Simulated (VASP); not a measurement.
# How long does B3LYP take for C2H3FI2?

The system is C2H3FI2 in a periodic box. A run at the B3LYP-D3(BJ) level (8 atoms, 1×1×1 k mesh) finished in 19 min in VASP, with 1 MPI rank on an Intel Xeon Platinum 8559C (Emerald Rapids).

Cell: 8 atoms, edges of 13.000 Å, angles of 90°. Single points with forces and stress, run with VASP 6.6.1. Settings: a 1×1×1 k mesh; no spin polarisation. Hardware for each run: 1 MPI rank on an Intel Xeon Platinum 8559C (Emerald Rapids).

| Method | Basis | Gap (eV) | Largest force (eV/Å) | Wall time | Notes |
| --- | --- | --- | --- | --- | --- |
| PBE | PAW (C, F, H, I), 520 eV | 3.83 | 1.142 | 2.6 min |  |
| B3LYP-D3(BJ) | PAW (C_h, F_h, H_h, I), 900 eV | 5.36 | 0.523 | 19 min | PRECFOCK = Fast |
| HSE06 | PAW (C, F, H, I), 520 eV | 5.10 | 0.439 | 12 min | PRECFOCK = Fast |

No ratio to PBE is drawn for B3LYP-D3(BJ) or HSE06, since the runs differ in settings. From PBE to HSE06 the gap goes from 3.83 to 5.10 eV. The times of B3LYP-D3(BJ) and HSE06 include a first step with PBE, which took 4.8 min and 1.8 min. A busy host probably lengthened the runs of PBE and B3LYP-D3(BJ).

Each step of the B3LYP-D3(BJ) run was launched with `mpirun -np 1 vasp_gam > vasp.out`.

Each time is the wall time of a single run on a host shared with other jobs, which makes it rough. Gaps lie between the cell's highest filled and lowest empty level on the k mesh. Results belong to these settings; their convergence is not shown here.
